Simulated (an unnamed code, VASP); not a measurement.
Pb4SnS5: PBEsol and r²SCAN

The system is a crystal of composition Pb4SnS5. A relaxation of cell and atoms at the r²SCAN+rVV10 level (10 atoms, 8×8×8 k mesh) needed 5.2 min in the unnamed code, on 4 threads of an Arm Neoverse N1.

Starting cell: 10 atoms, space group Immm, edges of 10.982 Å, angles of 158.2°, 149° and 38.2°, 25.29 Å³ per atom. Relaxation of cell and atoms, computed with the unnamed code. Settings: plane waves to 500 eV with PAW; an 8×8×8 k mesh; no spin polarisation. r²SCAN+rVV10 took 5.2 min on 4 threads of an Arm Neoverse N1. Result: relaxed volume 25.85 Å³/atom, gap 0.24 eV.

The cell is the same as at the start above. Single point with forces, stress and fields on a grid, computed with VASP 6.6.1. Settings: plane waves to 500 eV with PAW (Pb_d, S, Sn_d); a 6×6×6 k mesh; no spin polarisation; PBEsol. Result: gap 0.05 eV, pressure 0.0 GPa, largest force 0.007 eV/Å.

The r²SCAN+rVV10 run was launched with:
    dft run input.yaml --threads 4 --pin off --max-ram 4608MiB --backend cpu --events-out ev --progress --plain --runs-dir out

Each time is the wall time of a single run on a shared host, where other jobs can slow it. The times of the unnamed code are those of a development build of December 2026. Gaps are read on the k mesh, which can miss the band edges. Results belong to these settings; their convergence is not shown here.
